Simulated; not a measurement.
# The cost of calculations on CHGaN

CHGaN has 4 atoms, and is taken here as neutral and with spin multiplicity 2. A run at the CCSD(T)/def2-TZVPP level (124 basis functions) took 15 s, on 2 threads of an Arm Neoverse V2. Every run below took under a minute.

Neighbour distances: Ga–N 2.18 Å, Ga–C 2.23 Å, C–N 1.25 Å, N–H 1.02 Å. Single points, computed with an electronic-structure code. Settings: def2-TZVPP (124 functions); unrestricted. Each run used 2 threads of an Arm Neoverse V2.

| Method | Energy (hartree) | Correlation energy (hartree) | Wall time | Notes |
| --- | --- | --- | --- | --- |
| PBE-D4 | −2017.86929 | – | 3.3 s |  |
| r²SCAN-D4 | −2018.20108 | – | 3.9 s |  |
| B3LYP-D4 | −2018.32598 | – | 2.2 s |  |
| PBE0-D4 | −2017.90254 | – | 2.2 s |  |
| ωB97M-V | −2018.13553 | – | 8.0 s |  |
| CCSD(T) | −2016.68101 | −0.56506 | 15 s | 11 frozen orbitals |

No ratio to PBE-D4 is drawn for the higher levels, because of different settings or searches for a lower state.

The CCSD(T) run was launched with `dft run in.yaml --threads 2 --pin off --events-out ev --progress --plain --max-ram 4352MiB`.

Times are wall-clock times, each measured once on a host shared with other jobs, which makes it rough. The times of the program are those of a development build of December 2026. Unless noted, its times include a search for a lower state from other starts. Results belong to these settings; their convergence is not shown here.
